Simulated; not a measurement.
# What HF and r²SCAN cost for AlSi3HCl

AlSi3HCl has 6 atoms, and is taken here as neutral and with spin multiplicity 2. A run at the r²SCAN-D4/def2-SVP level (95 basis functions) finished in 7.5 s, on 2 threads of an Arm Neoverse V2.

Neighbour distances: Al–Cl 2.08 Å, Si–Si 2.20 to 2.26 Å, Al–Si 2.41 to 2.61 Å, Al–H 1.60 Å. Single points, computed with an electronic-structure code. Settings: unrestricted. Hardware for each run: 2 threads of an Arm Neoverse V2.
- r²SCAN-D4 (def2-SVP, 95 functions; no search from other starts): 7.5 s; energy −1571.03315 hartree
- HF (STO-3G, 46 functions): 4.8 s; energy −1550.87814 hartree

No cost ratio is given, since the runs differ in settings. ⟨S²⟩ of the unrestricted determinant reaches 1.88, against 0.75 for a pure spin state.

The r²SCAN-D4/def2-SVP run was launched with `dft run input.yaml --threads 2 --pin off --max-ram 4350MiB --events-out events.jsonl --progress --plain --runs-dir runs`.

Each time is the wall time of a single run on a host shared with other jobs, which makes it rough. The times of the program are those of a development build of December 2026. Unless noted, its times include a search for a lower state from other starts. Results belong to these settings; their convergence is not shown here.
